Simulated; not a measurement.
# PHF2: results and run times by method

PHF2 has 4 atoms, and is taken here as neutral and with spin multiplicity 1. A run at the r²SCAN-D4/def2-SVP level (51 basis functions) needed 1.8 s, on 1 thread of an Intel Xeon at 2.5 GHz (Skylake/Cascade Lake).

Neighbour distances: P–F 1.84 Å. No bond of normal length joins PF2 and H, which come within 1.13 Å. Single points, run with an electronic-structure code. Hardware for each run: 1 thread of an Intel Xeon at 2.5 GHz (Skylake/Cascade Lake).
- r²SCAN-D4 (def2-SVP, 51 functions; no search from other starts): 1.8 s; energy −541.14764 hartree
- HF (STO-3G, 20 functions): 0.23 s; energy −533.41579 hartree

No cost ratio is given, since the runs differ in settings.

The r²SCAN-D4/def2-SVP run was launched with `dft run input.yaml --threads 1 --pin off --max-ram 2610MiB --events-out events.jsonl --progress --plain --runs-dir runs`.

Each time is the wall time of a single run on a shared host, where other jobs can slow it. The times of the program are those of a development build of December 2026. Unless noted, its times include a search for a lower state from other starts. The results hold for the settings shown, and need not be converged.
